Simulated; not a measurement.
# C5H6ClNO at 3 levels of theory: results, times and hardware

C5H6ClNO (SMILES Cc1nc(Cl)c(C)o1) has 14 atoms, and is taken here as neutral and with spin multiplicity 1. A run at the CCSD(T)/def2-SVP level (146 basis functions) finished in 33 s, on 4 threads of an Arm Neoverse V1. Every run below took under a minute.

Neighbour distances include: C–Cl 1.72 Å, C–O 1.37 to 1.38 Å, C–N 1.31 to 1.38 Å, C–C 1.38 to 1.49 Å. Single points, computed with an electronic-structure code. Hardware for each run: 4 threads of an Arm Neoverse V1.
- MP2 (def2-TZVPP, 343 functions; 12 frozen orbitals): 10 s; energy −783.19818 hartree, correlation energy −1.43368 hartree
- CCSD(T) (def2-SVP, 146 functions; 12 frozen orbitals): 33 s; energy −782.48545 hartree, correlation energy −1.24532 hartree

No ratio is drawn from the two times, since the runs differ in settings.

Another geometry was used too. Neighbour distances include: C–Cl 1.70 Å, C–O 1.35 to 1.36 Å, C–N 1.29 to 1.37 Å, C–C 1.37 to 1.48 Å. Single point, run with an electronic-structure code. Settings: def2-SVP (146 functions); no search from other starts. r²SCAN-D4 took 2.2 s on 4 threads of an Arm Neoverse V1. Result: energy −783.72451 hartree.

The CCSD(T)/def2-SVP run was launched with `dft run input.yaml --threads 4 --pin off --max-ram 7830MiB --events-out events.jsonl --progress --plain --runs-dir runs`.

Times are wall-clock times, each measured once on a host shared with other jobs, which makes it rough. The times of the program are those of a development build of December 2026. Unless noted, its times include a search for a lower state from other starts. The results hold for the settings shown, and need not be converged.
